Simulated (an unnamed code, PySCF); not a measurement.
# C3H6BFO2 at 6 levels of theory: results, times and hardware

C3H6BFO2 (SMILES C=COB(F)OC) has 13 atoms, and is taken here as neutral and with spin multiplicity 1. An NMR calculation at the B3LYP/pcSseg-1 level (149 basis functions) took 8.9 s in PySCF, on 1 thread of an Intel Xeon 6975P-C (Granite Rapids).

Neighbour distances include: C–O 1.36 to 1.41 Å, B–F 1.33 Å, B–O 1.34 to 1.37 Å, C–C 1.33 Å. NMR calculations, computed with PySCF 2.14.0 (with in-house routines). Settings: pcSseg-1 (149 functions); density fitting. Each run used 1 thread of an Intel Xeon 6975P-C (Granite Rapids).

| Method | Mean C shielding (ppm) | Mean H shielding (ppm) | HOMO–LUMO gap (eV) | Wall time |
| --- | --- | --- | --- | --- |
| B97-D | 81.2 | 26.83 | 5.40 | 13 s |
| BLYP | 74.5 | 26.77 | 5.31 | 13 s |
| B3LYP | 77.3 | 26.79 | 7.11 | 8.9 s |
| PBE0 | 82.8 | 26.64 | 7.59 | 8.9 s |
| mPW1PW91 | 81.8 | 26.70 | 7.60 | 9.0 s |

On like hardware and at like settings, PBE0 took about 0.68 times as long as B97-D. A ratio under one can come from fewer iterations or a quieter host.

Another geometry was used too. Neighbour distances include: C–O 1.37 to 1.41 Å, B–F 1.34 Å, B–O 1.33 to 1.35 Å, C–C 1.32 Å. Single point, computed with the unnamed code. Settings: def2-SVP (128 functions); no search from other starts. r²SCAN-D4 result: energy −392.69462 hartree.

The r²SCAN-D4/def2-SVP run was launched with `dft run input.yaml --threads 2 --pin off --max-ram 4350MiB --events-out events.jsonl --progress --plain --runs-dir runs`.

Each time is the wall time of a single run on a host shared with other jobs, which makes it rough. Results belong to these settings; their convergence is not shown here.
